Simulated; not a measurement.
# How long does HSE06 take for MgGa107N108?

The system is a supercell of composition MgGa107N108 with a charge of +1 per cell. A run at the HSE06 level (216 atoms, 1×1×1 shifted k mesh) took 12 min, on one NVIDIA GB200 GPU and 8 threads of an Arm Neoverse V2.

Cell: 216 atoms, edges of 13.494 Å, angles of 90°, 11.38 Å³ per atom. Single point with forces, populations and analysis of states, computed with an electronic-structure code. Settings: plane waves to 420 eV with PAW; a 1×1×1 shifted k mesh; spin-polarised; symmetry off. HSE06 took 12 min on one NVIDIA GB200 GPU and 8 threads of an Arm Neoverse V2. Result: gap 0.19 eV, largest force 0.116 eV/Å, net moment 2.00 μB.

At one k point in this cell, the results of HSE06 may be off.

Starting cell: 216 atoms, edges of 13.494 Å, angles of 90°, 11.38 Å³ per atom. Its atoms' positions may differ from those above. Relaxation of the atoms, run with an electronic-structure code. Further output: populations. Settings: plane waves to 420 eV with PAW; a 1×1×1 shifted k mesh; spin-polarised; symmetry off. PBEsol took 25 s on one NVIDIA GB200 GPU and 8 threads of an Arm Neoverse V2. Result: gap 0.02 eV, net moment 0.97 μB.

The HSE06 run was launched with `dft run in.yaml --threads 8 --pin off --max-ram 118750MiB --runs-dir r --events-out ev --progress --plain --backend cuda --devices 0, --max-vram 170GiB`.

Times are wall-clock times, each measured once on a host shared with other jobs, which makes it rough. Other jobs may have used the GPU too. The program was a development build of December 2026, and later builds may differ in speed. With spin, its times can include a search for a lower state. Gaps lie between the cell's highest filled and lowest empty level on the k mesh. The results hold for the settings shown, and need not be converged.
